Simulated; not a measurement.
# CH6FNSi2 at 8 levels of theory: results, times and hardware

CH6FNSi2 has 11 atoms, and is taken here as neutral and with spin multiplicity 1. A run at the CCSD(T)/def2-TZVPP level (261 basis functions) took 2.7 min, on 4 threads of an AMD EPYC 7R43 (Zen 3). Every run below took under five minutes.

Neighbour distances include: Si–Si 2.57 Å, Si–N 1.70 Å, Si–C 1.84 to 1.98 Å, C–F 1.39 Å. Single points, run with an electronic-structure code. Each one ran with 4 threads of an AMD EPYC 7R43 (Zen 3).

| Method | Basis | Energy (hartree) | Correlation energy (hartree) | HOMO–LUMO gap (eV) | Dipole (D) | Wall time | Notes |
| --- | --- | --- | --- | --- | --- | --- | --- |
| PBE-D4 | def2-TZVPP (261 functions) | −774.85148 | – | 3.23 | 3.78 | 2.5 s | also forces |
| r²SCAN-D4 | def2-TZVPP (261 functions) | −775.20691 | – | 3.58 | 3.90 | 7.0 s | also forces |
| B3LYP-D4 | def2-TZVPP (261 functions) | −775.41424 | – | 4.72 | 3.86 | 6.0 s | also forces |
| PBE0-D4 | def2-TZVPP (261 functions) | −774.91122 | – | 5.08 | – | 3.5 s |  |
| ωB97X-V | def2-TZVPP (261 functions) | −775.19649 | – | 9.28 | – | 8.5 s |  |
| B2PLYP | def2-TZVPP (261 functions) | −774.97506 | – | – | – | 7.0 s | 13 frozen orbitals |
| MP2 | def2-QZVPP (491 functions) | −774.12638 | −0.93903 | – | – | 25 s | 13 frozen orbitals |
| CCSD(T) | def2-TZVPP (261 functions) | −774.11360 | −0.95307 | – | – | 2.7 min | 13 frozen orbitals |

On like hardware and at like settings, r²SCAN-D4/def2-TZVPP took about 2.8 times as long as PBE-D4/def2-TZVPP, and B3LYP-D4/def2-TZVPP about 2.4 times. No ratio to PBE-D4/def2-TZVPP is drawn for the other higher levels, since the runs differ in settings.

The CCSD(T)/def2-TZVPP run was launched with `dft run in.yaml --threads 4 --pin off --events-out ev --progress --plain --max-ram 10444MiB`.

Each time is the wall time of a single run on a shared host, where other jobs can slow it. The program was a development build of December 2026, and later builds may differ in speed. Unless noted, its times include a search for a lower state from other starts. Results belong to these settings; their convergence is not shown here.
